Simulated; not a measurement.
# CH4F2MoO3: results and run times by method

CH4F2MoO3 (SMILES C[O][Mo](=[O])([OH])([F])[F]) has 11 atoms, and is taken here as neutral and with spin multiplicity 3, which need not be its ground state. A run at the PBE0/def2-SVPD level (201 basis functions) needed 68 s, on 2 threads of an Arm Neoverse V1. Every run below took under five minutes.

Neighbour distances include: Mo–F 1.85 to 1.87 Å, Mo–O 1.65 to 1.90 Å, C–O 1.39 Å, O–H 0.97 Å. Single point, run with an electronic-structure code. Settings: def2-SVPD (201 functions); unrestricted; core potential. PBE0 took 68 s on 2 threads of an Arm Neoverse V1. Result: energy −533.30542 hartree.

Another geometry was used too. Neighbour distances include: Mo–F 1.81 to 1.82 Å, Mo–O 1.65 to 1.77 Å, C–O 1.39 Å, O–H 0.96 Å. Single point, computed with an electronic-structure code. Settings: def2-SVP (135 functions); unrestricted; no search from other starts; core potential. r²SCAN-D4 took 11 s on 2 threads of an Arm Neoverse V1. Result: energy −533.54637 hartree.

The PBE0/def2-SVPD run was launched with `dft run input.yaml --threads 2 --pin off --max-ram 6090MiB --events-out events.jsonl --progress --plain --runs-dir runs`.

Times are wall-clock times, each measured once on a host shared with other jobs, which makes it rough. The times of the program are those of a development build of December 2026. Unless noted, its times include a search for a lower state from other starts. The results hold for the settings shown, and need not be converged.
